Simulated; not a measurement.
# C3H8AlIn: results and run times by method

C3H8AlIn has 13 atoms, and is taken here as neutral and with spin multiplicity 1. A run at the r²SCAN-D4/def2-SVP level (126 basis functions) took 4.2 s, on 2 threads of an Arm Neoverse V1. Every run below took under ten seconds.

Neighbour distances include: In–Al 2.91 Å, Al–C 2.07 Å, C–C 1.34 to 1.50 Å, Al–H 1.55 to 1.68 Å. Single points, run with an electronic-structure code. Each run used 2 threads of an Arm Neoverse V1.

| Method | Basis | Energy (hartree) | Wall time | Notes |
| --- | --- | --- | --- | --- |
| r²SCAN-D4 | def2-SVP (126 functions) | −551.47735 | 4.2 s | no search from other starts; core potential |
| HF | STO-3G (59 functions) | −6038.66006 | 0.68 s |  |

No cost ratio is given, since the runs differ in settings.

The r²SCAN-D4/def2-SVP run was launched with `dft run input.yaml --threads 2 --pin off --max-ram 4350MiB --events-out events.jsonl --progress --plain --runs-dir runs`.

Times are wall-clock times, each measured once on a shared host, where other jobs can slow it. The program was a development build of December 2026, and later builds may differ in speed. Unless noted, its times include a search for a lower state from other starts. Results belong to these settings; their convergence is not shown here.
